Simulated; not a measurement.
# The cost of calculations on C2H8Sn

C2H8Sn has 11 atoms, and is taken here with a charge of +1 and with spin multiplicity 2. A run at the CCSD(T)/def2-SVP level (94 basis functions) needed 3.2 min, on 1 thread of an Arm Neoverse V1. Every run below took under five minutes.

Neighbour distances: Sn–C 2.14 Å, Sn–H 1.71 Å, C–H 1.09 Å. Single points, run with an electronic-structure code. Settings: def2-SVP (94 functions); unrestricted; core potential. Hardware for each run: 1 thread of an Arm Neoverse V1.

| Method | Energy (hartree) | Correlation energy (hartree) | Wall time | Notes |
| --- | --- | --- | --- | --- |
| BLYP | −294.75273 | – | 36 s |  |
| PBE | −294.74060 | – | 35 s |  |
| r²SCAN | −294.89458 | – | 61 s |  |
| HF | −293.31001 | – | 23 s |  |
| B3LYP | −294.94714 | – | 46 s |  |
| BHLYP | −294.73810 | – | 28 s |  |
| PBE0 | −294.76971 | – | 30 s |  |
| MP2 | −293.69766 | −0.38765 | 22 s | 6 frozen orbitals |
| CCSD(T) | −293.76865 | −0.45864 | 3.2 min | 6 frozen orbitals |

No ratio to PBE is drawn for the higher levels, because of different settings or searches for a lower state. MP2 gives 85 % of the correlation energy of CCSD(T).

The CCSD(T) run was launched with `dft run molecule.yaml --threads 1 --pin off --max-ram 2610MiB --events-out events.jsonl --progress --plain --runs-dir runs`.

Times are wall-clock times, each measured once on a shared host, where other jobs can slow it. The times of the program are those of a development build of December 2026. Unless noted, its times include a search for a lower state from other starts. Results belong to these settings; their convergence is not shown here.
